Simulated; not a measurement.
# Si2NH3OF2: results and run times by method

Si2NH3OF2 has 9 atoms, and is taken here as neutral and with spin multiplicity 3, which need not be its ground state. A run at the PBE0/def2-SVPD level (161 basis functions) needed 12 s, on 2 threads of an Intel Xeon Platinum 8259CL (Cascade Lake). Every run below took under a minute.

Neighbour distances include: Si–Si 2.45 Å, Si–F 1.61 Å, Si–O 1.68 Å, Si–N 1.73 Å. Single point, computed with an electronic-structure code. Settings: def2-SVPD (161 functions); unrestricted. PBE0 took 12 s on 2 threads of an Intel Xeon Platinum 8259CL (Cascade Lake). Result: energy −909.47108 hartree.

Another geometry was used too. Neighbour distances include: Si–Si 2.46 Å, Si–F 1.59 Å, Si–O 1.65 Å, Si–N 1.74 Å. Single point, run with an electronic-structure code. Settings: def2-SVP (107 functions); unrestricted; no search from other starts. r²SCAN-D4 took 4.8 s on 2 threads of an Intel Xeon Platinum 8259CL (Cascade Lake). Result: energy −909.81582 hartree.

The PBE0/def2-SVPD run was launched with `dft run input.yaml --threads 2 --pin off --max-ram 4350MiB --events-out events.jsonl --progress --plain --runs-dir runs`.

Each time is the wall time of a single run on a shared host, where other jobs can slow it. The times of the program are those of a development build of December 2026. Unless noted, its times include a search for a lower state from other starts. The results hold for the settings shown, and need not be converged.
